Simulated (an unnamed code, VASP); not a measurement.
# What r²SCAN cost for CaGa2As2

The system is a crystal of composition CaGa2As2. A relaxation of cell and atoms at the r²SCAN+rVV10 level (5 atoms, 6×6×4 k mesh) finished in 45 min in VASP, with 1 MPI rank on an Intel Xeon.

Starting cell: 5 atoms, space group P-3m1, edges of 4.518, 4.518 and 6.161 Å, angles of 90°, 90° and 120°, 21.78 Å³ per atom. Relaxation of cell and atoms, computed with VASP 6.6.1. Settings: plane waves to 550 eV with PAW (As, Ca_sv, Ga_d); a 6×6×4 k mesh; no spin polarisation. r²SCAN+rVV10 took 45 min with 1 MPI rank on an Intel Xeon. Result: relaxed volume 22.19 Å³/atom, no gap.

The time of r²SCAN+rVV10 includes a first relaxation with PBE, which took 8.4 min.

Starting cell: 10 atoms, space group P1, edges of 9.028, 4.604 and 6.124 Å, angles of 89°, 90° and 121.7°, 21.67 Å³ per atom. Relaxation of cell and atoms, run with the unnamed code. Further output: fields on a grid. Settings: plane waves to 420 eV with PAW; a 4×4×4 k mesh; no spin polarisation; PBEsol. Result: relaxed volume 21.98 Å³/atom, no gap.

Each step of the r²SCAN+rVV10 run was launched with `mpirun -np 1 vasp_std > vasp.out`.

Each time is the wall time of a single run on a shared host, where other jobs can slow it. The unnamed code was a development build of December 2026. The results hold for the settings shown, and need not be converged.
